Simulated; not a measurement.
Re2GeSe3: results and run times by method

The system is a crystal of composition Re2GeSe3. A run at the r²SCAN level (6 atoms, 10×10×4 k mesh) took 69 s, on 1 thread of an Intel Xeon at 2.7 GHz.

Cell: 6 atoms, space group P4mm, edges of 3.035, 3.035 and 13.114 Å, angles of 90°, 20.13 Å³ per atom. Single points with forces and stress, run with an electronic-structure code. Settings: a 10×10×4 k mesh; no spin polarisation. Hardware for each run: 1 thread of an Intel Xeon at 2.7 GHz.

Method  Basis        Gap (eV)  Pressure (GPa)  Largest force (eV/Å)  Wall time  Notes
PBE     PAW, 420 eV  none      0.0             0.002                 2.6 min    also bands on a path, DOS, Bader charges, populations and fields on a grid
r²SCAN  PAW, 500 eV  none      −2.4            0.332                 69 s

No cost ratio is given, since the runs differ in settings.

The r²SCAN run was launched with:
    dft run input.yaml --threads 1 --pin off --max-ram 2560MiB --backend cpu --events-out ev --progress --plain --runs-dir out

Each time is the wall time of a single run on a shared host, where other jobs can slow it. The times of the program are those of a development build of December 2026. The results hold for the settings shown, and need not be converged.
